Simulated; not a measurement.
# How long does PBE0 take for C26H12F6O6?

C26H12F6O6 (SMILES FC(F)(F)c1ccc(-c2ccc(-c3ccc(-c4ccc(-c5ccc(-c6ccc(C(F)(F)F)o6)o5)o4)o3)o2)o1) has 50 atoms, and is taken here as neutral and with spin multiplicity 1. A run at the PBE0-D4/def2-SVP level (592 basis functions) took 12 s, on one NVIDIA H100 GPU and 2 threads of an AMD EPYC 7R13 (Zen 3), building on an earlier run. Every run below took under a minute.

Neighbour distances: C–F 1.34 Å, C–O 1.36 Å, C–C 1.37 to 1.49 Å, C–H 1.09 Å. Single points, computed with an electronic-structure code. Settings: def2-SVP (592 functions); no search from other starts; density fitting; started from an earlier run. Each one ran with one NVIDIA H100 GPU and 2 threads of an AMD EPYC 7R13 (Zen 3).

| Method | Energy (hartree) | HOMO–LUMO gap (eV) | Wall time | Notes |
| --- | --- | --- | --- | --- |
| PBE-D4 | −2044.69594 | 1.84 | 6.0 s |  |
| r²SCAN-D4 | −2045.82991 | 1.95 | 9.0 s |  |
| PBE0-D4 | −2044.71698 | 3.17 | 12 s | also forces |

No ratio to PBE-D4 is drawn for r²SCAN-D4 or PBE0-D4, because of different settings or a start from an earlier run.

The PBE0-D4 run was launched with `dft run in.yaml --threads 2 --pin off --events-out ev --progress --plain --max-ram 32768MiB --backend cuda --devices 0, --max-vram 18GiB`.

Times are wall-clock times, each measured once on a host shared with other jobs, which makes it rough. Other jobs may have used the GPU too. The times of the program are those of a development build of December 2026. The results hold for the settings shown, and need not be converged.
